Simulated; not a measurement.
# Timings for In2H4S2F2: HF and r²SCAN

In2H4S2F2 has 10 atoms, and is taken here as neutral and with spin multiplicity 1. A run at the r²SCAN-D4/def2-SVP level (136 basis functions) took 3.9 s, on 2 threads of an Arm Neoverse V2. Every run below took under ten seconds.

Neighbour distances: In–S 2.41 to 3.07 Å, In–F 2.18 to 2.19 Å, In–H 1.68 Å, S–H 1.33 Å. No bond of normal length joins InH2SF2 and InH2S, which come within 2.54 Å. Single points, computed with an electronic-structure code. Each one ran with 2 threads of an Arm Neoverse V2.

| Method | Basis | Energy (hartree) | HOMO–LUMO gap (eV) | Wall time | Notes |
| --- | --- | --- | --- | --- | --- |
| r²SCAN-D4 | def2-SVP (136 functions) | −1378.50025 | 4.67 | 3.9 s | no search from other starts; core potential |
| HF | STO-3G (86 functions) | −12350.54166 | – | 1.8 s |  |

No cost ratio is given, since the runs differ in settings.

The r²SCAN-D4/def2-SVP run was launched with `dft run input.yaml --threads 2 --pin off --max-ram 6090MiB --events-out events.jsonl --progress --plain --runs-dir runs`.

Times are wall-clock times, each measured once on a host shared with other jobs, which makes it rough. The program was a development build of December 2026, and later builds may differ in speed. Unless noted, its times include a search for a lower state from other starts. Results belong to these settings; their convergence is not shown here.
